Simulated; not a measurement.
# What r²SCAN and BHLYP cost for CH6BClFN

CH6BClFN has 11 atoms, and is taken here as neutral and with spin multiplicity 1. A geometry optimisation at the BHLYP/def2-SVP level (104 basis functions) took 45 s, on 2 threads of an Arm Neoverse V1. Every run below took under a minute.

Neighbour distances at the start include: B–Cl 1.78 Å, B–N 1.48 Å, B–C 1.56 Å, F–H 0.92 Å. No bond of normal length joins CH5BClN and HF, which come within 2.25 Å. Geometry optimisation, computed with an electronic-structure code. Settings: def2-SVP (104 functions). BHLYP took 45 s on 2 threads of an Arm Neoverse V1. Result: energy −681.04949 hartree, dipole 3.69 D.

Neighbour distances at the start include: B–Cl 1.78 Å, B–N 1.48 Å, B–C 1.56 Å, F–H 0.93 Å. No bond of normal length joins CH5BClN and HF, which come within 2.25 Å. Geometry optimisation, run with an electronic-structure code. Settings: def2-SVP (104 functions). r²SCAN took 16 s on 4 threads of an Arm Neoverse V2. Result: energy −681.01234 hartree, dipole 3.70 D.

The BHLYP run was launched with `dft run input.yaml --threads 2 --pin off --max-ram 3072MiB --backend cpu --events-out ev --progress --plain --runs-dir out`.

Times are wall-clock times, each measured once on a host shared with other jobs, which makes it rough. The times of the program are those of a development build of December 2026. Unless noted, its times include a search for a lower state from other starts. The results hold for the settings shown, and need not be converged.
